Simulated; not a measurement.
# C40H22O10: results and run times by method

C40H22O10 has 72 atoms, and is taken here with a charge of +1 and with spin multiplicity 2. A run at the PBE0-D4/def2-SVP level (810 basis functions) took 28 s, on one NVIDIA H100 GPU and 4 threads of an AMD EPYC 7R13 (Zen 3). Every run below took under a minute.

Neighbour distances: C–O 1.36 Å, C–C 1.37 to 1.43 Å, C–H 1.09 Å. Single points, run with an electronic-structure code. Settings: def2-SVP (810 functions); unrestricted; no search from other starts; density fitting. Each run used one NVIDIA H100 GPU and 4 threads of an AMD EPYC 7R13 (Zen 3).

| Method | Energy (hartree) | Wall time | Notes |
| --- | --- | --- | --- |
| PBE-D4 | −2285.24370 | 11 s | started from an earlier run |
| PBE0-D4 | −2285.27716 | 28 s |  |

No ratio is drawn from the two times, since the runs differ in settings.

The PBE0-D4 run was launched with `dft run in.yaml --threads 4 --pin off --events-out ev --progress --plain --max-ram 66560MiB --backend cuda --devices 0, --max-vram 37GiB`.

Times are wall-clock times, each measured once on a shared host, where other jobs can slow it. Other jobs may have used the GPU too. The program was a development build of December 2026, and later builds may differ in speed. The results hold for the settings shown, and need not be converged.
